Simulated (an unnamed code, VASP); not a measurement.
# How long does r²SCAN take for NaMg8O8?

The system is a supercell of composition NaMg8O8 with a charge of +1 per cell. A relaxation of the atoms at the r²SCAN level (17 atoms, 2×2×2 k mesh) took 47 s in the unnamed code, on 2 threads of an Arm Neoverse V1.

Starting cell: 17 atoms, edges of 5.962 Å, angles of 60°, 8.82 Å³ per atom. Relaxation of the atoms, run with the unnamed code. Further output: fields on a grid. Settings: plane waves to 500 eV with PAW (an earlier set); a 2×2×2 k mesh; no spin polarisation. r²SCAN took 47 s on 2 threads of an Arm Neoverse V1. Result: gap 5.62 eV.

Another structure of this composition: 17 atoms, edges of 5.955 Å, angles of 60°, 8.78 Å³ per atom. Single point with forces and stress, computed with VASP 6.6.1. Settings: plane waves to 520 eV with PAW (Mg, Na_pv, O); a 2×2×2 k mesh; no spin polarisation; LDA. Result: largest force 0.175 eV/Å.

A busy host probably lengthened the run of LDA.

The r²SCAN run was launched with `dft run input.yaml --threads 2 --pin off --max-ram 5120MiB --backend cpu --events-out ev --progress --plain --runs-dir out`.

Each time is the wall time of a single run on a host shared with other jobs, which makes it rough. The unnamed code was a development build of December 2026, and later builds may differ in speed. Gaps lie between the cell's highest filled and lowest empty level on the k mesh. Results belong to these settings; their convergence is not shown here.
